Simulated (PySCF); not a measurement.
C2H5BFO2: results and run times by method

C2H5BFO2 (SMILES F[BH-]1OCCO1) has 11 atoms, and is taken here with a charge of −1 and with spin multiplicity 1. An NMR calculation at the PBE0/pcSseg-1 level (127 basis functions) took 9.3 s in PySCF, on 1 thread of an Intel Xeon 6975P-C (Granite Rapids). Every run below took under ten seconds.

Neighbour distances include: B–F 1.44 Å, C–O 1.38 to 1.39 Å, B–O 1.48 to 1.49 Å, C–C 1.53 Å. NMR calculation, computed with PySCF 2.14.0 (with in-house routines). Settings: pcSseg-1 (127 functions); density fitting. PBE0 took 9.3 s on 1 thread of an Intel Xeon 6975P-C (Granite Rapids). Result: mean C shielding 116.2 ppm, mean H shielding 27.91 ppm, HOMO–LUMO gap 7.63 eV.

The geometry is the same as above. Single point, computed with PySCF 2.14.0 (with in-house routines). Settings: ma-def2-SVP (133 functions); density fitting; continuum solvent, dichloromethane. ωB97X-D3(BJ) took 6.1 s on 1 thread of an Intel Xeon 6975P-C (Granite Rapids). Result: energy −354.45554 hartree, HOMO–LUMO gap 10.85 eV.

Each time is the wall time of a single run on a shared host, where other jobs can slow it. The results hold for the settings shown, and need not be converged.
